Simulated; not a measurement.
# Sn6S12: results and run times by method

Sn6S12 has 18 atoms, and is taken here as neutral and with spin multiplicity 1. A run at the RPA@PBE/def2-SVP level (372 basis functions) finished in 9.5 s, on one NVIDIA H100 GPU and 2 threads of an AMD EPYC 7R13 (Zen 3), building on an earlier run. Every run below took under a minute.

Neighbour distances: Sn–Sn 3.18 Å, Sn–S 2.54 to 3.01 Å, S–S 2.03 to 2.20 Å. Single points, run with an electronic-structure code. Settings: no search from other starts; core potential; started from an earlier run. Each one ran with one NVIDIA H100 GPU and 2 threads of an AMD EPYC 7R13 (Zen 3).
- PBE-D4 (def2-SVP, 372 functions): 3.7 s; energy −6061.23439 hartree, HOMO–LUMO gap 1.58 eV
- r²SCAN-D4 (def2-TZVP, 744 functions; density fitting): 10 s; energy −6065.04725 hartree, HOMO–LUMO gap 1.87 eV
- PBE0-D4 (def2-SVP, 372 functions): 5.5 s; energy −6061.59870 hartree, HOMO–LUMO gap 3.12 eV
- MP2 (def2-SVP, 372 functions; 84 frozen orbitals): 6.5 s; energy −6051.45630 hartree, correlation energy −2.15136 hartree
- RPA@PBE (def2-SVP, 372 functions; 84 frozen orbitals): 9.5 s; energy −6052.55496 hartree, correlation energy −3.51860 hartree

No ratio to PBE-D4/def2-SVP is drawn for the higher levels, because of different settings or a start from an earlier run.

The RPA@PBE/def2-SVP run was launched with `dft run in.yaml --threads 2 --pin off --events-out ev --progress --plain --max-ram 22528MiB --backend cuda --devices 0, --max-vram 18GiB`.

Each time is the wall time of a single run on a shared host, where other jobs can slow it. Other jobs may have used the GPU too. The times of the program are those of a development build of December 2026. Results belong to these settings; their convergence is not shown here.
